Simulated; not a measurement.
# BHSO3: results and run times by method

BHSO3 (SMILES O[B-]12O[S+]1O2) has 6 atoms, and is taken here as neutral and with spin multiplicity 3, which need not be its ground state. A run at the PBE0/def2-TZVPD level (212 basis functions) took 28 s, on 1 thread of an Intel Xeon at 2.5 GHz (Skylake/Cascade Lake).

Neighbour distances: S–O 1.70 to 1.71 Å, B–S 2.15 Å, B–O 1.34 to 1.39 Å, O–H 0.96 Å. Single point, computed with an electronic-structure code. Settings: def2-TZVPD (212 functions); unrestricted. PBE0 took 28 s on 1 thread of an Intel Xeon at 2.5 GHz (Skylake/Cascade Lake). Result: energy −649.04445 hartree.

Another geometry was used too. Neighbour distances: S–O 1.68 to 1.69 Å, B–S 2.14 Å, B–O 1.33 to 1.40 Å, O–H 0.96 Å. Single point, run with an electronic-structure code. Settings: def2-SVP (79 functions); unrestricted; no search from other starts. r²SCAN-D4 took 6.6 s on 1 thread of an Intel Xeon at 2.5 GHz (Skylake/Cascade Lake). Result: energy −648.84280 hartree.

The PBE0/def2-TZVPD run was launched with `dft run input.yaml --threads 1 --pin off --max-ram 2610MiB --events-out events.jsonl --progress --plain --runs-dir runs`.

Each time is the wall time of a single run on a shared host, where other jobs can slow it. The times of the program are those of a development build of December 2026. Unless noted, its times include a search for a lower state from other starts. Results belong to these settings; their convergence is not shown here.
